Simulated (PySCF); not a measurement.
# C2H9BN2: results and run times by method

C2H9BN2 (SMILES CN(C)BN) has 14 atoms, and is taken here as neutral and with spin multiplicity 1. A run at the B2PLYP/def2-SVP level (115 basis functions) took 23 s in PySCF, on 1 thread of an AMD EPYC 7R43 (Zen 3). Every run below took under a minute.

Neighbour distances include: C–N 1.44 Å, B–N 1.41 to 1.42 Å, N–H 1.01 Å, C–H 1.10 to 1.11 Å. NMR calculations, computed with PySCF 2.14.0 (with in-house routines). Settings: pcSseg-1 (130 functions); density fitting. Each run used 1 thread of an Arm Neoverse V1.

| Method | Mean C shielding (ppm) | Mean H shielding (ppm) | HOMO–LUMO gap (eV) | Wall time |
| --- | --- | --- | --- | --- |
| BP86 | 138.8 | 28.61 | 5.62 | 14 s |
| PBE | 139.5 | 28.54 | 5.42 | 14 s |
| B3LYP | 139.1 | 28.78 | 7.02 | 8.0 s |
| B97-2 | 144.3 | 28.78 | 7.38 | 7.9 s |
| PBE0 | 144.9 | 28.65 | 7.61 | 8.1 s |

On like hardware and at like settings, PBE0 took about 0.57 times as long as PBE. A ratio under one can come from fewer iterations or a quieter host. No ratio to PBE is drawn for B3LYP, because of possibly different loads on the hosts.

Another geometry was used too. Neighbour distances include: C–N 1.44 Å, B–N 1.41 Å, N–H 1.00 Å, C–H 1.09 to 1.10 Å. Single point, computed with PySCF 2.14.0. Settings: def2-SVP (115 functions). B2PLYP (5 frozen orbitals) took 23 s on 1 thread of an AMD EPYC 7R43 (Zen 3). Result: energy −215.64779 hartree.

The B2PLYP/def2-SVP run was launched with `OMP_NUM_THREADS=1 python calc.py`.

Times are wall-clock times, each measured once on a shared host, where other jobs can slow it. Results belong to these settings; their convergence is not shown here.
